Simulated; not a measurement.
# TiZn2 at 2 levels of theory: results, times and hardware

The system is a crystal of composition TiZn2. A run at the r²SCAN level (6 atoms, 8×8×8 k mesh) took 67 s, on 1 thread of an Arm Neoverse V2.

Cell: 6 atoms, space group Fd-3m, edges of 5.050 Å, angles of 60°, 15.18 Å³ per atom. Single points with forces, stress and populations, run with an electronic-structure code. Settings: an 8×8×8 k mesh; spin-polarised. Hardware for each run: 1 thread of an Arm Neoverse V2.
- PBE (plane waves to 420 eV with PAW; started from an earlier run; also bands on a path, DOS, Bader charges and fields on a grid): 83 s; no gap, pressure 0.0 GPa, net moment 2.45 μB
- r²SCAN (plane waves to 500 eV with PAW): 67 s; no gap, pressure −3.1 GPa, net moment 2.69 μB

No cost ratio is given, since the runs differ in settings.

Starting cell: 6 atoms, space group Fd-3m, edges of 5.024 Å, angles of 60°, 14.95 Å³ per atom. Relaxation of cell and atoms, run with an electronic-structure code. Settings: plane waves to 500 eV with PAW; a 10×10×10 k mesh; no spin polarisation. r²SCAN took 85 s on 1 thread of an Arm Neoverse V1. Result: relaxed volume 14.66 Å³/atom, no gap.

The r²SCAN (single point) run was launched with `dft run input.yaml --threads 1 --pin off --max-ram 2560MiB --backend cpu --events-out ev --progress --plain --runs-dir out`.

Each time is the wall time of a single run on a host shared with other jobs, which makes it rough. The times of the program are those of a development build of December 2026. With spin, its times can include a search for a lower state. Some runs may not have reached the lowest state. The results hold for the settings shown, and need not be converged.
